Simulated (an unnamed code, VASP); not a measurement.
# Ti7SnO16: results and run times by method

The system is a periodic cell of composition Ti7SnO16. A run at the r²SCAN level (72 atoms, 1×1×1 shifted k mesh) finished in 19 min in VASP, with 4 MPI ranks on an AMD EPYC 7R13 (Zen 3).

Cell: 72 atoms, space group P1, edges of 9.243, 9.243 and 8.923 Å, angles of 90°, 10.59 Å³ per atom. Single points with forces and stress, run with VASP 6.6.1. Settings: a 1×1×1 shifted k mesh; no spin polarisation; symmetry off.

| Method | Basis | Gap (eV) | Pressure (GPa) | Largest force (eV/Å) | Wall time | Hardware | Notes |
| --- | --- | --- | --- | --- | --- | --- | --- |
| PBEsol | PAW (O, Sn_d, Ti_sv), 600 eV | 2.15 | 0.5 | 0.082 | 12 min | 4 MPI ranks, Intel Xeon Platinum 8488C (Sapphire Rapids) | also fields on a grid |
| r²SCAN | PAW (O, Sn_d, Ti_sv), 770 eV | 2.66 | 2.7 | 0.253 | 19 min | 4 MPI ranks, AMD EPYC 7R13 (Zen 3) |  |

No cost ratio is given, since the runs differ in hardware and settings. The time of r²SCAN includes a first step with PBE, which took 5.2 min. A busy host probably lengthened the run of PBEsol.

The cell is the same as above. Single point with forces, populations and analysis of states, computed with the unnamed code. Settings: plane waves to 500 eV with PAW; a 1×1×1 shifted k mesh; no spin polarisation; symmetry off. r²SCAN result: gap 2.64 eV, largest force 0.239 eV/Å.

Each step of the r²SCAN (VASP) run was launched with `mpirun -np 4 vasp_std > vasp.out`.

Times are wall-clock times, each measured once on a host shared with other jobs, which makes it rough. The unnamed code was a development build of December 2026. Gaps are read on the k mesh, which can miss the band edges. The 1×1×1 mesh is coarse, and a denser one would cost more. Results belong to these settings; their convergence is not shown here.
